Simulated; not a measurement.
# Timings for Ba2As: PBE, r²SCAN and more

The system is a crystal of composition Ba2As. A relaxation of cell and atoms at the r²SCAN level (6 atoms, 8×8×8 k mesh) needed 2.5 min, on 2 threads of an Intel Xeon Platinum 8488C (Sapphire Rapids).

Starting cell: 6 atoms, space group I4/mmm, edges of 9.407 Å, angles of 148.4°, 148.4° and 45.4°, 38.07 Å³ per atom. Relaxations of cell and atoms, computed with an electronic-structure code. Settings: an 8×8×8 k mesh; no spin polarisation.

| Method | Basis | Relaxed volume (Å³/atom) | Gap (eV) | Wall time | Hardware |
| --- | --- | --- | --- | --- | --- |
| PBE | PAW (an earlier set), 420 eV | 38.31 | none | 97 s | 2 threads, Arm Neoverse V2 |
| PBEsol | PAW (an earlier set), 420 eV | 35.71 | none | 1.8 min | 2 threads, Arm Neoverse V2 |
| r²SCAN | PAW (an earlier set), 500 eV | 38.00 | none | 2.5 min | 2 threads, Intel Xeon Platinum 8488C (Sapphire Rapids) |

No ratio to PBE is drawn for r²SCAN, since the runs differ in hardware and settings.

The r²SCAN run was launched with `dft run input.yaml --threads 2 --pin off --max-ram 5632MiB --backend cpu --events-out ev --progress --plain --runs-dir out`.

Each time is the wall time of a single run on a shared host, where other jobs can slow it. The times of the program are those of a development build of December 2026. The results hold for the settings shown, and need not be converged.
